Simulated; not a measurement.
# Timings for CH6ClNOSi: PBE, CCSD(T) and more

CH6ClNOSi (SMILES N[SiH](O)CCl) has 11 atoms, and is taken here as neutral and with spin multiplicity 1. A run at the CCSD(T)/def2-TZVPP level (261 basis functions) needed 3.4 min, on 4 threads of an Arm Neoverse V1.

Neighbour distances include: C–Cl 1.80 Å, Si–O 1.65 Å, Si–N 1.71 Å, Si–C 1.88 Å. Single points, run with an electronic-structure code. Hardware for each run: 4 threads of an Arm Neoverse V1.

| Method | Basis | Energy (hartree) | Correlation energy (hartree) | HOMO–LUMO gap (eV) | Dipole (D) | Wall time | Notes |
| --- | --- | --- | --- | --- | --- | --- | --- |
| PBE-D4 | def2-TZVPP (261 functions) | −921.04324 | – | 5.41 | 0.98 | 3.0 s | also forces |
| r²SCAN-D4 | def2-TZVPP (261 functions) | −921.43321 | – | 6.03 | 0.97 | 6.0 s | also forces |
| B3LYP-D4 | def2-TZVPP (261 functions) | −921.63343 | – | 7.41 | 0.97 | 7.0 s | also forces |
| PBE0-D4 | def2-TZVPP (261 functions) | −921.11951 | – | 7.93 | – | 3.8 s |  |
| ωB97X-V | def2-TZVPP (261 functions) | −921.41174 | – | 12.58 | – | 8.5 s |  |
| B2PLYP | def2-TZVPP (261 functions) | −921.20061 | – | – | – | 6.5 s | 13 frozen orbitals |
| MP2 | def2-QZVPP (491 functions) | −920.34949 | −1.01632 | – | – | 35 s | 13 frozen orbitals |
| CCSD(T) | def2-TZVPP (261 functions) | −920.32616 | −1.02355 | – | – | 3.4 min | 13 frozen orbitals |

On like hardware and at like settings, r²SCAN-D4/def2-TZVPP took about 2.0 times as long as PBE-D4/def2-TZVPP, and B3LYP-D4/def2-TZVPP about 2.4 times. No ratio to PBE-D4/def2-TZVPP is drawn for the other higher levels, since the runs differ in settings.

The CCSD(T)/def2-TZVPP run was launched with `dft run in.yaml --threads 4 --pin off --events-out ev --progress --plain --max-ram 10444MiB`.

Each time is the wall time of a single run on a host shared with other jobs, which makes it rough. The program was a development build of December 2026, and later builds may differ in speed. Unless noted, its times include a search for a lower state from other starts. The results hold for the settings shown, and need not be converged.
